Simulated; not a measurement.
# How long does PBE0 take for C3H7BZn?

C3H7BZn has 12 atoms, and is taken here as neutral and with spin multiplicity 3, which need not be its ground state. A run at the PBE0/def2-SVPD level (170 basis functions) took 8.7 s, on 2 threads of an Arm Neoverse V2.

Neighbour distances include: Zn–B 2.25 Å, C–C 1.35 Å, B–C 1.56 to 1.59 Å, C–H 1.09 to 1.10 Å. Single point, computed with an electronic-structure code. Settings: def2-SVPD (170 functions); unrestricted. PBE0 took 8.7 s on 2 threads of an Arm Neoverse V2. Result: energy −1921.88385 hartree.

Another geometry was used too. Neighbour distances include: Zn–B 2.13 Å, C–C 1.33 Å, B–C 1.57 to 1.60 Å, C–H 1.08 to 1.09 Å. Single point, run with an electronic-structure code. Settings: def2-SVP (122 functions); unrestricted; no search from other starts. r²SCAN-D4 took 4.5 s on 2 threads of an Arm Neoverse V2. Result: energy −1922.19119 hartree.

The PBE0/def2-SVPD run was launched with `dft run input.yaml --threads 2 --pin off --max-ram 4350MiB --events-out events.jsonl --progress --plain --runs-dir runs`.

Each time is the wall time of a single run on a host shared with other jobs, which makes it rough. The program was a development build of December 2026, and later builds may differ in speed. Unless noted, its times include a search for a lower state from other starts. Results belong to these settings; their convergence is not shown here.
